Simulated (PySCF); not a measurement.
# C8H7: results and run times by method

C8H7 (SMILES C#CC1(c2c[cH+]2)CC1) has 15 atoms, and is taken here with a charge of +1 and with spin multiplicity 1. An NMR calculation at the B3LYP/6-31++G** level (186 basis functions) took 21 s in PySCF, on 1 thread of an Arm Neoverse V1. Every run below took under a minute.

Neighbour distances: C–C 1.20 to 1.56 Å, C–H 1.05 to 1.08 Å. NMR calculations, computed with PySCF 2.14.0 (with in-house routines). Settings: density fitting. Each one ran with 1 thread of an Arm Neoverse V1.

| Method | Basis | Mean C shielding (ppm) | Mean H shielding (ppm) | HOMO–LUMO gap (eV) | Wall time |
| --- | --- | --- | --- | --- | --- |
| B3LYP | 6-31++G** (186 functions) | 101.2 | 26.97 | 4.57 | 21 s |
| PBE0 | pcSseg-1 (171 functions) | 84.5 | 26.69 | 5.06 | 18 s |

No ratio is drawn from the two times, since the runs differ in settings.

Each time is the wall time of a single run on a host shared with other jobs, which makes it rough. The results hold for the settings shown, and need not be converged.
